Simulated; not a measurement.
# How long does CCSD(T) take for C3H9FSi?

C3H9FSi (SMILES CC(F)C[SiH3]) has 14 atoms, and is taken here as neutral and with spin multiplicity 1. A run at the CCSD(T)/def2-TZVPP level (292 basis functions) took 3.3 min, on 4 threads of an Intel Xeon at 2.8 GHz. Every run below took under five minutes.

Neighbour distances include: Si–C 1.88 Å, C–F 1.40 Å, C–C 1.51 Å, Si–H 1.48 to 1.49 Å. Single points, computed with an electronic-structure code. Each one ran with 4 threads of an Intel Xeon at 2.8 GHz.

| Method | Basis | Energy (hartree) | Correlation energy (hartree) | HOMO–LUMO gap (eV) | Dipole (D) | Wall time | Notes |
| --- | --- | --- | --- | --- | --- | --- | --- |
| BLYP-D4 | def2-TZVPP (292 functions) | −509.09984 | – | 7.32 | – | 2.5 s |  |
| revPBE-D4 | def2-TZVPP (292 functions) | −509.06296 | – | 7.39 | – | 2.5 s |  |
| B97M-V | def2-TZVPP (292 functions) | −509.06191 | – | 7.92 | – | 9.0 s |  |
| r²SCAN-D4 | def2-TZVPP (292 functions) | −509.02601 | – | 8.20 | 2.14 | 5.0 s | also forces |
| HSE06-D4 | def2-TZVPP (292 functions) | −508.78930 | – | 8.73 | – | 4.1 s |  |
| LC-ωPBE | def2-TZVPP (292 functions) | −508.95608 | – | 14.30 | – | 3.5 s |  |
| PBE0-D4 | def2-TZVPP (292 functions) | −508.80851 | – | 9.50 | – | 3.6 s |  |
| PBE-QIDH | def2-TZVPP (292 functions) | −508.68977 | – | – | – | 7.0 s | 9 frozen orbitals |
| MP2 | def2-QZVPP (568 functions) | −508.30432 | −0.96895 | – | – | 31 s | 9 frozen orbitals |
| RPA@PBE | def2-TZVPP (292 functions) | −508.77797 | −1.52140 | – | – | 6.5 s | 9 frozen orbitals |
| CCSD(T) | def2-TZVPP (292 functions) | −508.30802 | −0.99160 | – | – | 3.3 min | 9 frozen orbitals |

At the same numerical settings on the same kind of machine, PBE-QIDH/def2-TZVPP took about 2.8 times as long as BLYP-D4/def2-TZVPP, RPA@PBE/def2-TZVPP about 2.7 times and CCSD(T)/def2-TZVPP about 80 times. No ratio to BLYP-D4/def2-TZVPP is drawn for r²SCAN-D4/def2-TZVPP or MP2/def2-QZVPP, since the runs differ in settings.

The CCSD(T)/def2-TZVPP run was launched with `dft run in.yaml --threads 4 --pin off --events-out ev --progress --plain --max-ram 10444MiB`.

Times are wall-clock times, each measured once on a host shared with other jobs, which makes it rough. The times of the program are those of a development build of December 2026. Unless noted, its times include a search for a lower state from other starts. Results belong to these settings; their convergence is not shown here.
